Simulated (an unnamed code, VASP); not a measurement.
The cost of calculations on Ti2WO4

The system is a crystal of composition Ti2WO4. A run at the r²SCAN level (7 atoms, 12×12×4 k mesh) took 1.9 min in the unnamed code, on 1 thread of an Intel Xeon at 2.7 GHz.

Starting cell: 7 atoms, space group P-3m1, edges of 3.005, 3.005 and 11.222 Å, angles of 90°, 90° and 120°, 12.53 Å³ per atom. Relaxation of cell and atoms, run with VASP 6.6.1. Further output: populations. Settings: plane waves to 600 eV with PAW (O, Ti_sv, W_sv); a 6×6×2 k mesh; spin-polarised; PBE. Result: relaxed volume 12.62 Å³/atom, no gap, net moment 0.90 μB.

Another cell: 7 atoms, space group P-3m1, edges of 3.006, 3.006 and 11.562 Å, angles of 90°, 90° and 120°, 12.93 Å³ per atom. Single point with forces, stress and populations, run with the unnamed code. Settings: plane waves to 500 eV with PAW; a 12×12×4 k mesh; spin-polarised. r²SCAN took 1.9 min on 1 thread of an Intel Xeon at 2.7 GHz. Result: no gap, pressure −3.5 GPa, largest force 0.301 eV/Å, net moment 1.09 μB.

The r²SCAN run was launched with:
    dft run input.yaml --threads 1 --pin off --max-ram 2560MiB --backend cpu --events-out ev --progress --plain --runs-dir out

Each time is the wall time of a single run on a shared host, where other jobs can slow it. The times of the unnamed code are those of a development build of December 2026. With spin, its times can include a search for a lower state. Some runs may not have reached the lowest state. Results belong to these settings; their convergence is not shown here.
